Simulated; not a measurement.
# How long does r²SCAN take for C2H4AlB?

C2H4AlB (SMILES BC#[C][AlH2]) has 8 atoms, and is taken here as neutral and with spin multiplicity 1. A run at the r²SCAN-D4/def2-SVP level (80 basis functions) needed 2.7 s, on 2 threads of an AMD EPYC (Zen 3). Every run below took under ten seconds.

Neighbour distances include: Al–C 1.94 Å, C–C 1.23 Å, B–C 1.50 Å, Al–H 1.55 Å. Single points, computed with an electronic-structure code. Hardware for each run: 2 threads of an AMD EPYC (Zen 3).

| Method | Basis | Energy (hartree) | Wall time | Notes |
| --- | --- | --- | --- | --- |
| r²SCAN-D4 | def2-SVP (80 functions) | −345.55516 | 2.7 s | no search from other starts |
| HF | STO-3G (28 functions) | −340.44703 | 0.70 s |  |

No cost ratio is given, since the runs differ in settings.

The r²SCAN-D4/def2-SVP run was launched with `dft run input.yaml --threads 2 --pin off --max-ram 4350MiB --events-out events.jsonl --progress --plain --runs-dir runs`.

Each time is the wall time of a single run on a host shared with other jobs, which makes it rough. The times of the program are those of a development build of December 2026. Unless noted, its times include a search for a lower state from other starts. Results belong to these settings; their convergence is not shown here.
